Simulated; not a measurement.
# Si4H4: results and run times by method

Si4H4 (SMILES [SiH][Si]#[Si][SiH3]) has 8 atoms, and is taken here as neutral and with spin multiplicity 3, which need not be its ground state. A run at the r²SCAN-D4/def2-SVP level (92 basis functions) finished in 11 s, on 1 thread of an Intel Xeon at 2.5 GHz (Skylake/Cascade Lake).

Neighbour distances: Si–Si 2.22 to 2.29 Å, Si–H 1.47 to 1.52 Å. Single points, run with an electronic-structure code. Settings: unrestricted. Each run used 1 thread of an Intel Xeon at 2.5 GHz (Skylake/Cascade Lake).

| Method | Basis | Energy (hartree) | Wall time | Notes |
| --- | --- | --- | --- | --- |
| r²SCAN-D4 | def2-SVP (92 functions) | −1159.75109 | 11 s | no search from other starts |
| HF | STO-3G (40 functions) | −1144.52491 | 6.9 s |  |

No cost ratio is given, since the runs differ in settings. ⟨S²⟩ of the unrestricted determinant reaches 2.35, against 2.00 for a pure spin state.

The r²SCAN-D4/def2-SVP run was launched with `dft run input.yaml --threads 1 --pin off --max-ram 2610MiB --events-out events.jsonl --progress --plain --runs-dir runs`.

Times are wall-clock times, each measured once on a host shared with other jobs, which makes it rough. The program was a development build of December 2026, and later builds may differ in speed. Unless noted, its times include a search for a lower state from other starts. The results hold for the settings shown, and need not be converged.
